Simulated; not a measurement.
CH2KLiSSe at 2 levels of theory: results, times and hardware

CH2KLiSSe has 7 atoms, and is taken here as neutral and with spin multiplicity 1. A run at the r²SCAN-D4/def2-SVP level (107 basis functions) needed 2.9 s, on 2 threads of an Arm Neoverse V1. Every run below took under ten seconds.

Neighbour distances include: K–Se 3.03 Å, C–Se 1.81 Å, Li–Se 2.63 Å, K–S 2.95 Å. Single points, run with an electronic-structure code. Each one ran with 2 threads of an Arm Neoverse V1.

Method     Basis                     Energy (hartree)  Wall time  Notes
r²SCAN-D4  def2-SVP (107 functions)  −3445.90802       2.9 s      no search from other starts
HF         STO-3G (52 functions)     −3405.81856       0.36 s

No ratio is drawn from the two times, since the runs differ in settings.

The r²SCAN-D4/def2-SVP run was launched with:
    dft run input.yaml --threads 2 --pin off --max-ram 4350MiB --events-out events.jsonl --progress --plain --runs-dir runs

Each time is the wall time of a single run on a host shared with other jobs, which makes it rough. The times of the program are those of a development build of December 2026. Unless noted, its times include a search for a lower state from other starts. Results belong to these settings; their convergence is not shown here.
